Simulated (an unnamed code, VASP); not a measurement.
# How long does HSE06 take for NaSbF6?

The system is a crystal of composition NaSbF6. A run at the HSE06 level (8 atoms, 3×3×3 k mesh) finished in 11 s in the unnamed code, on 4 threads of an Arm Neoverse V1.

Starting cell: 8 atoms, space group Fm-3m, edges of 5.798 Å, angles of 60°, 17.23 Å³ per atom. Relaxations of cell and atoms, computed with VASP 6.6.1. Settings: a 4×4×4 k mesh; no spin polarisation. Hardware for each run: 1 MPI rank on an Intel Xeon 6975P-C (Granite Rapids).

| Method | Basis | Relaxed volume (Å³/atom) | Gap (eV) |
| --- | --- | --- | --- |
| RPBE | PAW (F, Na_pv, Sb), 600 eV | 20.20 | 4.78 |
| r²SCAN | PAW (F, Na_pv, Sb), 660 eV | 17.62 | 6.12 |

Another cell: 8 atoms, space group Fm-3m, edges of 5.847 Å, angles of 60°, 17.67 Å³ per atom. Single points with forces, stress, populations and field gradients, run with the unnamed code. Settings: plane waves to 420 eV with PAW (an earlier set); a 3×3×3 k mesh; no spin polarisation. Each one ran with 4 threads of an Arm Neoverse V1.

| Method | Gap (eV) | Pressure (GPa) | Largest force (eV/Å) | Wall time |
| --- | --- | --- | --- | --- |
| PBEsol | 5.30 | 1.8 | 0.149 | 1.2 s |
| HSE06 | 7.71 | 0.2 | 0.280 | 11 s |

With matching settings and hardware, HSE06 took about 9.3 times as long as PBEsol. From PBEsol to HSE06 the gap goes from 5.30 to 7.71 eV.

The HSE06 run was launched with `dft run input.yaml --threads 4 --pin off --max-ram 8192MiB --backend cpu --events-out ev --progress --plain --runs-dir out`.

Each time is the wall time of a single run on a host shared with other jobs, which makes it rough. The unnamed code was a development build of December 2026, and later builds may differ in speed. Gaps are read on the k mesh, which can miss the band edges. Results belong to these settings; their convergence is not shown here.
